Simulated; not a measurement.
# C4H11NOSi: results and run times by method

C4H11NOSi (SMILES NC1([SiH3])CCCO1) has 18 atoms, and is taken here as neutral and with spin multiplicity 1. A run at the CCSD(T)/def2-SVP level (157 basis functions) needed 2.1 min, on 2 threads of an Intel Xeon at 2.5 GHz (Skylake/Cascade Lake).

Neighbour distances include: Si–C 1.92 Å, C–O 1.43 to 1.47 Å, C–N 1.44 Å, C–C 1.53 to 1.55 Å. Single points, run with an electronic-structure code. Hardware for each run: 2 threads of an Intel Xeon at 2.5 GHz (Skylake/Cascade Lake).

| Method | Basis | Energy (hartree) | Correlation energy (hartree) | Wall time | Notes |
| --- | --- | --- | --- | --- | --- |
| MP2 | def2-TZVPP (382 functions) | −577.47676 | −1.25958 | 45 s | 11 frozen orbitals |
| CCSD(T) | def2-SVP (157 functions) | −576.91802 | −1.12712 | 2.1 min | 11 frozen orbitals |

No cost ratio is given, since the runs differ in settings.

Another geometry was used too. Neighbour distances include: Si–C 1.92 Å, C–O 1.41 to 1.43 Å, C–N 1.45 Å, C–C 1.52 to 1.55 Å. Single point, run with an electronic-structure code. Settings: def2-SVP (157 functions); no search from other starts. r²SCAN-D4 took 7.2 s on 2 threads of an Intel Xeon at 2.5 GHz (Skylake/Cascade Lake). Result: energy −577.98892 hartree, HOMO–LUMO gap 5.80 eV.

The CCSD(T)/def2-SVP run was launched with `dft run input.yaml --threads 2 --pin off --max-ram 5220MiB --events-out events.jsonl --progress --plain --runs-dir runs`.

Each time is the wall time of a single run on a host shared with other jobs, which makes it rough. The program was a development build of December 2026, and later builds may differ in speed. Unless noted, its times include a search for a lower state from other starts. The results hold for the settings shown, and need not be converged.
